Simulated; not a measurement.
# Mo2N6H12 at 2 levels of theory: results, times and hardware

Mo2N6H12 has 20 atoms, and is taken here with a charge of −1 and with spin multiplicity 2. A run at the PBE0-D4/def2-TZVPD level (410 basis functions) needed 4.0 min, on 4 threads of an Arm Neoverse V2. Every run below took under five minutes.

Neighbour distances: Mo–Mo 2.21 Å, Mo–N 1.96 Å, N–H 1.03 Å. Single points, computed with an electronic-structure code. Settings: def2-TZVPD (410 functions); unrestricted; no search from other starts; core potential. Each one ran with 4 threads of an Arm Neoverse V2.
- PBE-D4 (started from an earlier run): 55 s; energy −472.19835 hartree
- PBE0-D4: 4.0 min; energy −472.07702 hartree

No ratio is drawn from the two times, since the runs differ in settings. The highest filled level lies above zero in at least one run, where the extra charge is then held only by the finite basis.

The PBE0-D4 run was launched with `dft run in.yaml --threads 4 --pin off --events-out ev --progress --plain --max-ram 8704MiB`.

Each time is the wall time of a single run on a host shared with other jobs, which makes it rough. The times of the program are those of a development build of December 2026. Results belong to these settings; their convergence is not shown here.
